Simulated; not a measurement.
# What PBE and r²SCAN cost for Yb2Tl

The system is a crystal of composition Yb2Tl. A run at the r²SCAN level (3 atoms, 14×14×14 k mesh) needed 2.1 min, on 1 thread of an Intel Xeon Platinum 8259CL (Cascade Lake).

Cell: 3 atoms, space group I4/mmm, edges of 7.014 Å, angles of 148.2°, 148.2° and 45.5°, 31.75 Å³ per atom. Single points with forces and stress, run with an electronic-structure code. Settings: a 14×14×14 k mesh; no spin polarisation. Hardware for each run: 1 thread of an Intel Xeon Platinum 8259CL (Cascade Lake).
- PBE (plane waves to 420 eV with PAW; also bands on a path, DOS, Bader charges, populations and fields on a grid): 2.8 min; no gap, pressure 0.0 GPa, largest force 0.003 eV/Å
- r²SCAN (plane waves to 500 eV with PAW): 2.1 min; no gap, pressure −1.2 GPa, largest force 0.182 eV/Å

No cost ratio is given, since the runs differ in settings.

The r²SCAN run was launched with `dft run input.yaml --threads 1 --pin off --max-ram 2560MiB --backend cpu --events-out ev --progress --plain --runs-dir out`.

Each time is the wall time of a single run on a shared host, where other jobs can slow it. The program was a development build of December 2026, and later builds may differ in speed. The results hold for the settings shown, and need not be converged.
